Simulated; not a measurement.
# CH6BrFSi: results and run times by method

CH6BrFSi has 10 atoms, and is taken here as neutral and with spin multiplicity 1. A run at the CCSD(T)/def2-TZVPP level (236 basis functions) finished in 94 s, on 8 threads of an Arm Neoverse V1. Every run below took under five minutes.

Neighbour distances include: Si–Br 2.63 Å, Si–F 1.98 Å, Si–C 1.85 Å, Br–H 1.85 Å. The geometry comes from a search for a transition state. Single points, run with an electronic-structure code. Hardware for each run: 8 threads of an Arm Neoverse V1.

| Method | Basis | Energy (hartree) | Correlation energy (hartree) | HOMO–LUMO gap (eV) | Wall time | Notes |
| --- | --- | --- | --- | --- | --- | --- |
| BLYP-D4 | def2-TZVPP (236 functions) | −3005.29328 | – | – | 1.2 s |  |
| PBE-D4 | def2-TZVPP (236 functions) | −3004.60983 | – | – | 1.1 s |  |
| B97M-V | def2-TZVPP (236 functions) | −3004.71974 | – | – | 4.8 s |  |
| r²SCAN-D4 | def2-TZVPP (236 functions) | −3005.19038 | – | – | 2.4 s |  |
| HF | STO-3G (43 functions) | −2969.15949 | – | – | 0.10 s |  |
| B3LYP-D4 | def2-TZVPP (236 functions) | −3005.36352 | – | – | 1.6 s |  |
| PBE0-D4 | def2-TZVPP (236 functions) | −3004.73399 | – | 6.91 | 1.8 s |  |
| ωB97M-V | def2-TZVPP (236 functions) | −3005.07035 | – | – | 4.9 s |  |
| PBE-QIDH | def2-TZVPP (236 functions) | −3004.31794 | – | – | 3.2 s | 16 frozen orbitals |
| MP2 | def2-QZVPP (453 functions) | −3003.52326 | −1.23948 | – | 12 s | 16 frozen orbitals |
| RPA@PBE | def2-TZVPP (236 functions) | −3003.55826 | −1.39881 | – | 2.8 s | 16 frozen orbitals |
| CCSD(T) | def2-TZVPP (236 functions) | −3003.15674 | −0.93807 | – | 94 s | 16 frozen orbitals |

On like hardware and at like settings, PBE-QIDH/def2-TZVPP took about 2.8 times as long as PBE-D4/def2-TZVPP, RPA@PBE/def2-TZVPP about 2.4 times and CCSD(T)/def2-TZVPP about 82 times. No ratio to PBE-D4/def2-TZVPP is drawn for MP2/def2-QZVPP, since the runs differ in settings.

The CCSD(T)/def2-TZVPP run was launched with `dft run in.yaml --threads 8 --pin off --events-out ev --progress --plain --max-ram 19148MiB`.

Times are wall-clock times, each measured once on a host shared with other jobs, which makes it rough. The times of the program are those of a development build of December 2026. Unless noted, its times include a search for a lower state from other starts. The results hold for the settings shown, and need not be converged.
